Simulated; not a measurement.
# The cost of calculations on CH9Ge2OP

CH9Ge2OP (SMILES [CH3][GeH]([PH2])[O][GeH3]) has 14 atoms, and is taken here as neutral and with spin multiplicity 3, which need not be its ground state. A run at the MP2/def2-TZVPP level (326 basis functions) took 9.0 min, on 4 threads of an Arm Neoverse V1.

Neighbour distances include: Ge–P 2.32 Å, Ge–O 1.72 to 1.79 Å, Ge–C 1.99 Å, Ge–H 1.49 to 1.52 Å. Single point, run with an electronic-structure code. Settings: def2-SVP (155 functions); unrestricted; no search from other starts. r²SCAN-D4 took 6.6 s on 4 threads of an Arm Neoverse V1. Result: energy −4613.11932 hartree.

Another geometry was used too. Neighbour distances include: Ge–P 2.31 Å, Ge–O 1.73 to 1.78 Å, Ge–C 1.98 Å, Ge–H 1.50 to 1.53 Å. Single point, computed with an electronic-structure code. Settings: def2-TZVPP (326 functions); unrestricted. MP2 (25 frozen orbitals) took 9.0 min on 4 threads of an Arm Neoverse V1. Result: energy −4610.43806 hartree, correlation energy −1.07687 hartree.

The MP2/def2-TZVPP run was launched with `dft run input.yaml --threads 4 --pin off --max-ram 10800MiB --backend cpu --events-out ev --progress --plain --runs-dir out`.

Each time is the wall time of a single run on a shared host, where other jobs can slow it. The times of the program are those of a development build of December 2026. Unless noted, its times include a search for a lower state from other starts. The results hold for the settings shown, and need not be converged.
